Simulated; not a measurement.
# What PBE and CCSDT(Q) cost for CHBGa

CHBGa has 4 atoms, and is taken here as neutral and with spin multiplicity 4, which need not be its ground state. A run at the CCSDT(Q)/cc-pVDZ level (60 basis functions) finished in 3.0 min, on 1 thread of an Intel Xeon at 2.5 GHz. Every run below took under five minutes.

Neighbour distances: Ga–C 1.92 Å, Ga–B 2.29 Å, B–C 1.41 Å, C–H 1.08 Å. Single points, run with an electronic-structure code. Settings: cc-pVDZ (60 functions); unrestricted. Hardware for each run: 1 thread of an Intel Xeon at 2.5 GHz.

| Method | Energy (hartree) | Correlation energy (hartree) | Wall time | Notes |
| --- | --- | --- | --- | --- |
| LDA | −1984.49609 | – | 12 s |  |
| PBE | −1987.79587 | – | 16 s |  |
| r²SCAN | −1988.13249 | – | 22 s |  |
| HF | −1986.18093 | – | 21 s |  |
| B3LYP | −1988.22558 | – | 9.0 s |  |
| PBE0 | −1987.84236 | – | 12 s |  |
| ωB97M-V | −1988.03768 | – | 27 s |  |
| B2PLYP | −1987.68475 | – | 21 s | 16 frozen orbitals |
| RPA@PBE | −1986.54204 | −0.39416 | 24 s | 16 frozen orbitals |
| CCSD(T) | −1986.43745 | −0.25653 | 63 s | 16 frozen orbitals |
| CCSDT(Q) | −1986.44012 | −0.25919 | 3.0 min | 16 frozen orbitals |

No ratio to PBE is drawn for the higher levels, because of searches for a lower state. CCSDT(Q) lies 2.67 millihartree below CCSD(T). A busy host probably lengthened several of these runs.

Another geometry was used too. Neighbour distances: Ga–C 1.94 Å, Ga–B 2.28 Å, B–C 1.43 Å, C–H 1.02 Å. The geometry need not be a minimum. Single points, computed with an electronic-structure code. Settings: cc-pVDZ (60 functions); unrestricted. Hardware for each run: 1 thread of an Intel Xeon at 2.5 GHz.

| Method | Energy (hartree) | Correlation energy (hartree) | Wall time | Notes |
| --- | --- | --- | --- | --- |
| PBE | −1987.79134 | – | 7.5 s |  |
| MP2 | −1986.39687 | −0.22035 | 15 s | 16 frozen orbitals |

No ratio is drawn from the two times, because of searches for a lower state. A busy host probably lengthened the runs of PBE and MP2.

The CCSDT(Q) run was launched with `dft run in.yaml --threads 1 --pin off --events-out ev --progress --plain --max-ram 2393MiB`.

Each time is the wall time of a single run on a host shared with other jobs, which makes it rough. The times of the program are those of a development build of December 2026. Unless noted, its times include a search for a lower state from other starts. The results hold for the settings shown, and need not be converged.
